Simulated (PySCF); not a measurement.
# The cost of calculations on C2H10GeSSi

C2H10GeSSi (SMILES CS[SiH](C)[GeH3]) has 15 atoms, and is taken here as neutral and with spin multiplicity 1. A TDDFT calculation at the B3LYP/def2-SVPD level (209 basis functions) took 68 s in PySCF, on 1 thread of an Arm Neoverse N1. Every run below took under five minutes.

Neighbour distances include: Ge–Si 2.35 Å, Si–S 2.15 Å, C–S 1.82 Å, Si–C 1.89 Å. TDDFT calculation with polarisability, run with PySCF 2.14.0 (with in-house routines). Settings: def2-SVPD (209 functions); density fitting. B3LYP (8 singlets and 3 triplets) took 68 s on 1 thread of an Arm Neoverse N1. Result: lowest singlet excitation 4.94 eV, HOMO–LUMO gap 6.01 eV.

The geometry is the same as above. NMR calculation with field gradients, run with PySCF 2.14.0 (with in-house routines). Settings: pcSseg-1 (173 functions); density fitting. PBE0 took 85 s on 1 thread of an AMD EPYC. Result: mean C shielding 180.3 ppm, mean H shielding 29.49 ppm, HOMO–LUMO gap 6.52 eV.

Each time is the wall time of a single run on a shared host, where other jobs can slow it. Results belong to these settings; their convergence is not shown here.
